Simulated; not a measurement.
# C2H2LiP at 2 levels of theory: results, times and hardware

C2H2LiP (SMILES [Li-]1[C]2=C[PH+]12) has 6 atoms, and is taken here as neutral and with spin multiplicity 1. A run at the r²SCAN-D4/def2-SVP level (65 basis functions) took 1.2 s, on 2 threads of an Arm Neoverse V1. Every run below took under ten seconds.

Neighbour distances include: C–P 1.82 to 2.01 Å, Li–P 2.46 Å, C–C 1.29 Å, Li–C 1.90 Å. Single points, computed with an electronic-structure code. Each run used 2 threads of an Arm Neoverse V1.

| Method | Basis | Energy (hartree) | Wall time | Notes |
| --- | --- | --- | --- | --- |
| r²SCAN-D4 | def2-SVP (65 functions) | −425.96442 | 1.2 s | no search from other starts |
| HF | STO-3G (26 functions) | −420.12177 | 0.10 s |  |

No ratio is drawn from the two times, since the runs differ in settings.

The r²SCAN-D4/def2-SVP run was launched with `dft run input.yaml --threads 2 --pin off --max-ram 4350MiB --events-out events.jsonl --progress --plain --runs-dir runs`.

Each time is the wall time of a single run on a shared host, where other jobs can slow it. The program was a development build of December 2026, and later builds may differ in speed. Unless noted, its times include a search for a lower state from other starts. Results belong to these settings; their convergence is not shown here.
